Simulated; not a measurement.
# Cl3 at 11 levels of theory: results, times and hardware

Cl3 has 3 atoms, and is taken here with a charge of −1 and with spin multiplicity 1. A run at the CCSD(T)/def2-TZVPPD level (153 basis functions) took 7.0 s, on 2 threads of an Arm Neoverse V2. Every run below took under ten seconds.

Neighbour distances: Cl–Cl 2.29 Å. Single points, computed with an electronic-structure code. Hardware for each run: 2 threads of an Arm Neoverse V2.

| Method | Basis | Energy (hartree) | Correlation energy (hartree) | HOMO–LUMO gap (eV) | Wall time | Notes |
| --- | --- | --- | --- | --- | --- | --- |
| BLYP-D4 | def2-TZVPPD (153 functions) | −1380.73598 | – | – | 1.2 s |  |
| PBE-D4 | def2-TZVPPD (153 functions) | −1380.17544 | – | – | 1.1 s |  |
| B97M-V | def2-TZVPPD (153 functions) | −1380.36047 | – | – | 3.9 s |  |
| r²SCAN-D4 | def2-TZVPPD (153 functions) | −1380.63503 | – | – | 2.6 s |  |
| HF | STO-3G (27 functions) | −1363.65499 | – | – | 0.10 s |  |
| B3LYP-D4 | def2-TZVPPD (153 functions) | −1380.77668 | – | – | 1.6 s |  |
| PBE0-D4 | def2-TZVPPD (153 functions) | −1380.26859 | – | 5.00 | 1.6 s |  |
| ωB97M-V | def2-TZVPPD (153 functions) | −1380.64399 | – | – | 4.9 s |  |
| B2PLYP | def2-TZVPPD (153 functions) | −1380.33174 | – | – | 2.6 s | 15 frozen orbitals |
| MP2 | def2-QZVPPD (237 functions) | −1379.27193 | −0.67398 | – | 4.4 s | 15 frozen orbitals |
| CCSD(T) | def2-TZVPPD (153 functions) | −1379.24839 | −0.68714 | – | 7.0 s | 15 frozen orbitals |

On like hardware and at like settings, ωB97M-V/def2-TZVPPD took about 4.7 times as long as PBE-D4/def2-TZVPPD, B2PLYP/def2-TZVPPD about 2.5 times and CCSD(T)/def2-TZVPPD about 6.7 times. No ratio to PBE-D4/def2-TZVPPD is drawn for MP2/def2-QZVPPD, since the runs differ in settings.

The CCSD(T)/def2-TZVPPD run was launched with `dft run in.yaml --threads 2 --pin off --events-out ev --progress --plain --max-ram 5222MiB`.

Each time is the wall time of a single run on a host shared with other jobs, which makes it rough. The times of the program are those of a development build of December 2026. Unless noted, its times include a search for a lower state from other starts. Results belong to these settings; their convergence is not shown here.
